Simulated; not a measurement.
# How long does CCSDT(Q) take for GePH3?

GePH3 has 5 atoms, and is taken here as neutral and with spin multiplicity 5, which need not be its ground state. A run at the CCSDT(Q)/cc-pVDZ level (60 basis functions) needed 56 s, on 1 thread of an Arm Neoverse V1. Every run below took under a minute.

Neighbour distances: Ge–P 2.32 Å, Ge–H 1.55 Å, P–H 1.42 Å. Single points, computed with an electronic-structure code. Settings: cc-pVDZ (60 functions); unrestricted. Each one ran with 1 thread of an Arm Neoverse V1.

| Method | Energy (hartree) | Correlation energy (hartree) | Wall time | Notes |
| --- | --- | --- | --- | --- |
| PBE | −2419.35500 | – | 9.5 s |  |
| B97M-V | −2419.34628 | – | 40 s |  |
| r²SCAN | −2419.79802 | – | 18 s |  |
| HF | −2417.56207 | – | 2.4 s |  |
| B3LYP | −2419.89562 | – | 4.4 s |  |
| HSE06 | −2419.43500 | – | 7.5 s |  |
| ωB97M-V | −2419.67432 | – | 20 s |  |
| B2PLYP | −2419.26791 | – | 4.6 s | 19 frozen orbitals |
| RPA@PBE | −2417.88791 | −0.36053 | 13 s | 19 frozen orbitals |
| CCSD(T) | −2417.77842 | −0.21635 | 12 s | 19 frozen orbitals |
| CCSDT(Q) | −2417.78014 | −0.21806 | 56 s | 19 frozen orbitals |

No ratio to PBE is drawn for the higher levels, because of searches for a lower state. CCSDT(Q) lies 1.72 millihartree below CCSD(T).

The CCSDT(Q) run was launched with `dft run in.yaml --threads 1 --pin off --events-out ev --progress --plain --max-ram 2393MiB`.

Times are wall-clock times, each measured once on a host shared with other jobs, which makes it rough. The program was a development build of December 2026, and later builds may differ in speed. Unless noted, its times include a search for a lower state from other starts. The results hold for the settings shown, and need not be converged.
